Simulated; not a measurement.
# C7H5N at 2 levels of theory: results, times and hardware

C7H5N has 13 atoms, and is taken here with a charge of −1 and with spin multiplicity 2. A run at the CAM-B3LYP-D3(BJ)/x2c-TZVPPall level (318 basis functions) finished in 9.0 s, on one NVIDIA H100 GPU and 2 threads of an AMD EPYC 7R13 (Zen 3). Every run below took under a minute.

Neighbour distances: C–N 1.15 Å, C–C 1.38 to 1.43 Å, C–H 1.08 Å. Single points, computed with an electronic-structure code. Settings: unrestricted. Each run used one NVIDIA H100 GPU and 2 threads of an AMD EPYC 7R13 (Zen 3).
- CAM-B3LYP-D3(BJ) (x2c-TZVPPall, 318 functions; no search from other starts; scalar-relativistic): 9.0 s; energy −324.57248 hartree
- ωB97X (pcseg-2, 310 functions): 19 s; energy −324.50215 hartree

No ratio is drawn from the two times, since the runs differ in settings.

The CAM-B3LYP-D3(BJ)/x2c-TZVPPall run was launched with `dft run in.yaml --threads 2 --pin off --events-out ev --progress --plain --max-ram 22528MiB --backend cuda --devices 0, --max-vram 18GiB`.

Times are wall-clock times, each measured once on a host shared with other jobs, which makes it rough. Other jobs may have used the GPU too. The program was a development build of December 2026, and later builds may differ in speed. Unless noted, its times include a search for a lower state from other starts. Results belong to these settings; their convergence is not shown here.
